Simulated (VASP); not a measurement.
# The cost of calculations on RbAl12

The system is a slab of composition RbAl12. A run at the r²SCAN level (13 atoms, 6×6×1 k mesh) took 18 min in VASP, with 1 MPI rank on an Intel Xeon.

Cell: 13 atoms, edges of 4.879, 4.879 and 25.900 Å, angles of 90°, 90° and 120°. Single point with forces and stress, computed with VASP 6.6.1. Settings: plane waves to 520 eV with PAW (Al, Rb_sv); a 6×6×1 k mesh; no spin polarisation. LDA took 15 min with 1 MPI rank on an AMD EPYC 7R13 (Zen 3). Result: no gap, largest force 0.029 eV/Å.

Another structure of this composition: 13 atoms, edges of 4.889, 4.889 and 25.914 Å, angles of 90°, 90° and 120°. Single point with forces and stress, run with VASP 6.6.1. Settings: plane waves to 520 eV with PAW (Al, Rb_sv); a 6×6×1 k mesh; no spin polarisation. r²SCAN took 18 min with 1 MPI rank on an Intel Xeon. Result: no gap, largest force 0.057 eV/Å.

The time of r²SCAN includes a first step with PBE, which took 2.8 min.

Each step of the r²SCAN run was launched with `mpirun -np 1 vasp_std > vasp.out`.

Times are wall-clock times, each measured once on a host shared with other jobs, which makes it rough. Results belong to these settings; their convergence is not shown here.
